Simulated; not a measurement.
# How long does CCSD(T) take for AlGeSiH6F?

AlGeSiH6F has 10 atoms, and is taken here as neutral and with spin multiplicity 1. A run at the CCSD(T)/def2-SVP level (112 basis functions) finished in 6.0 s, on 2 threads of an Intel Xeon 6975P-C (Granite Rapids). Every run below took under ten seconds.

Neighbour distances include: Al–Ge 2.68 Å, Al–Si 2.45 Å, Al–F 1.67 Å, Ge–H 1.61 to 1.73 Å. Single points, run with an electronic-structure code. Each one ran with 2 threads of an Intel Xeon 6975P-C (Granite Rapids).
- MP2 (def2-TZVPP, 247 functions; 20 frozen orbitals): 4.8 s; energy −2709.98677 hartree, correlation energy −0.72253 hartree
- CCSD(T) (def2-SVP, 112 functions; 20 frozen orbitals): 6.0 s; energy −2709.33401 hartree, correlation energy −0.65301 hartree

No cost ratio is given, since the runs differ in settings.

Another geometry was used too. Neighbour distances include: Al–Ge 2.66 Å, Al–Si 2.40 Å, Al–F 1.66 Å, Ge–H 1.63 to 1.83 Å. Single point, run with an electronic-structure code. Settings: def2-SVP (112 functions); no search from other starts. r²SCAN-D4 took 1.2 s on 2 threads of an Intel Xeon 6975P-C (Granite Rapids). Result: energy −2711.81173 hartree, HOMO–LUMO gap 4.34 eV.

The CCSD(T)/def2-SVP run was launched with `dft run input.yaml --threads 2 --pin off --max-ram 4350MiB --events-out events.jsonl --progress --plain --runs-dir runs`.

Times are wall-clock times, each measured once on a shared host, where other jobs can slow it. The times of the program are those of a development build of December 2026. Unless noted, its times include a search for a lower state from other starts. The results hold for the settings shown, and need not be converged.
